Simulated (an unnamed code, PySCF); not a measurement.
What r²SCAN and CCSD(T) cost for CH4FOSi

CH4FOSi (SMILES CO[SiH+]F) has 8 atoms, and is taken here with a charge of +1 and with spin multiplicity 1. A run at the CCSD(T)/def2-TZVP level (154 basis functions) finished in 92 s in the unnamed code, on 1 thread of an AMD EPYC (Zen 3).

Neighbour distances include: Si–F 1.56 Å, Si–O 1.53 Å, C–O 1.42 Å, Si–H 1.43 Å. Single points, run with the unnamed code. Hardware for each run: 1 thread of an AMD EPYC (Zen 3).

Method     Basis                    Energy (hartree)  HOMO–LUMO gap (eV)  Wall time  Notes
r²SCAN-D4  def2-SVP (80 functions)  −504.44189        5.71                3.9 s      no search from other starts
HF         STO-3G (28 functions)    −497.02837        –                   0.58 s

No ratio is drawn from the two times, since the runs differ in settings.

Another geometry was used too. Neighbour distances include: Si–F 1.56 Å, Si–O 1.54 Å, C–O 1.42 Å, Si–H 1.43 Å. Single point, computed with PySCF 2.14.0 (with in-house routines). Settings: def2-TZVP (154 functions); density fitting; ωB97X-D3(BJ). Result: energy −505.00359 hartree, HOMO–LUMO gap 12.10 eV.

Another geometry was used too. Neighbour distances include: Si–F 1.57 Å, Si–O 1.56 Å, C–O 1.45 Å, Si–H 1.46 Å. Single point, computed with the unnamed code. Settings: def2-TZVP (154 functions). CCSD(T) (8 frozen orbitals) took 92 s on 1 thread of an AMD EPYC (Zen 3). Result: energy −504.13371 hartree, correlation energy −0.79017 hartree.

The CCSD(T)/def2-TZVP run was launched with:
    dft run input.yaml --threads 1 --pin off --max-ram 2610MiB --events-out events.jsonl --progress --plain --runs-dir runs

Each time is the wall time of a single run on a host shared with other jobs, which makes it rough. The times of the unnamed code are those of a development build of December 2026. Unless noted, its times include a search for a lower state from other starts. The results hold for the settings shown, and need not be converged.
